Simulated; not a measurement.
# What HF and r²SCAN cost for C5H9FS2

C5H9FS2 (SMILES FCC1CCSCS1) has 17 atoms, and is taken here as neutral and with spin multiplicity 1. A run at the r²SCAN-D4/def2-SVP level (165 basis functions) needed 3.3 s, on 4 threads of an Arm Neoverse V1. Every run below took under ten seconds.

Neighbour distances: C–S 1.81 to 1.84 Å, C–F 1.37 Å, C–C 1.52 to 1.53 Å, C–H 1.09 to 1.10 Å. Single points, computed with an electronic-structure code. Hardware for each run: 4 threads of an Arm Neoverse V1.
- r²SCAN-D4 (def2-SVP, 165 functions; no search from other starts): 3.3 s; energy −1091.48395 hartree
- HF (STO-3G, 57 functions): 0.30 s; energy −1076.69009 hartree

No ratio is drawn from the two times, since the runs differ in settings.

The r²SCAN-D4/def2-SVP run was launched with `dft run input.yaml --threads 4 --pin off --max-ram 7830MiB --events-out events.jsonl --progress --plain --runs-dir runs`.

Each time is the wall time of a single run on a shared host, where other jobs can slow it. The times of the program are those of a development build of December 2026. Unless noted, its times include a search for a lower state from other starts. The results hold for the settings shown, and need not be converged.
